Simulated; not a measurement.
# How long does PBE0 take for As5?

As5 has 5 atoms, and is taken here with a charge of +1 and with spin multiplicity 1. A run at the PBE0-D4/def2-TZVP level (240 basis functions) took 4.5 s, on 4 threads of an Intel Xeon 6975P-C (Granite Rapids). Every run below took under ten seconds.

Neighbour distances: As–As 2.42 to 2.49 Å. Single points, run with an electronic-structure code. Settings: def2-TZVP (240 functions); no search from other starts. Each one ran with 4 threads of an Intel Xeon 6975P-C (Granite Rapids).

| Method | Energy (hartree) | HOMO–LUMO gap (eV) | Wall time | Notes |
| --- | --- | --- | --- | --- |
| PBE-D4 | −11177.58745 | 0.97 | 1.8 s | started from an earlier run |
| r²SCAN-D4 | −11179.18181 | 1.09 | 3.8 s | started from an earlier run |
| PBE0-D4 | −11177.88146 | 2.45 | 4.5 s |  |

No ratio to PBE-D4 is drawn for r²SCAN-D4 or PBE0-D4, because of different settings or a start from an earlier run.

The PBE0-D4 run was launched with `dft run in.yaml --threads 4 --pin off --events-out ev --progress --plain --max-ram 4787MiB`.

Each time is the wall time of a single run on a host shared with other jobs, which makes it rough. The program was a development build of December 2026, and later builds may differ in speed. Results belong to these settings; their convergence is not shown here.
